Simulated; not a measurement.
# Timings for C2H3AlS: PBE, CCSD(T) and more

C2H3AlS has 7 atoms, and is taken here as neutral and with spin multiplicity 1. A run at the CCSD(T)/def2-TZVPP level (188 basis functions) needed 45 s, on 2 threads of an Arm Neoverse V1. Every run below took under a minute.

Neighbour distances include: Al–S 2.19 Å, Al–C 1.86 Å, C–C 1.31 Å, S–H 1.34 Å. Single points, computed with an electronic-structure code. Settings: def2-TZVPP (188 functions). Hardware for each run: 2 threads of an Arm Neoverse V1.

| Method | Energy (hartree) | Correlation energy (hartree) | HOMO–LUMO gap (eV) | Wall time | Notes |
| --- | --- | --- | --- | --- | --- |
| PBE-D4 | −718.21755 | – | – | 2.1 s |  |
| r²SCAN-D4 | −718.51839 | – | – | 4.4 s |  |
| B3LYP-D4 | −718.67234 | – | – | 2.6 s |  |
| PBE0-D4 | −718.26887 | – | 3.22 | 3.0 s |  |
| ωB97M-V | −718.53989 | – | – | 8.5 s |  |
| CCSD(T) | −717.53758 | −0.63889 | – | 45 s | 12 frozen orbitals |

With matching settings and hardware, r²SCAN-D4 took about 2.1 times as long as PBE-D4, ωB97M-V about 4.0 times and CCSD(T) about 21 times.

The CCSD(T) run was launched with `dft run in.yaml --threads 2 --pin off --events-out ev --progress --plain --max-ram 4352MiB`.

Times are wall-clock times, each measured once on a host shared with other jobs, which makes it rough. The program was a development build of December 2026, and later builds may differ in speed. Unless noted, its times include a search for a lower state from other starts. Results belong to these settings; their convergence is not shown here.
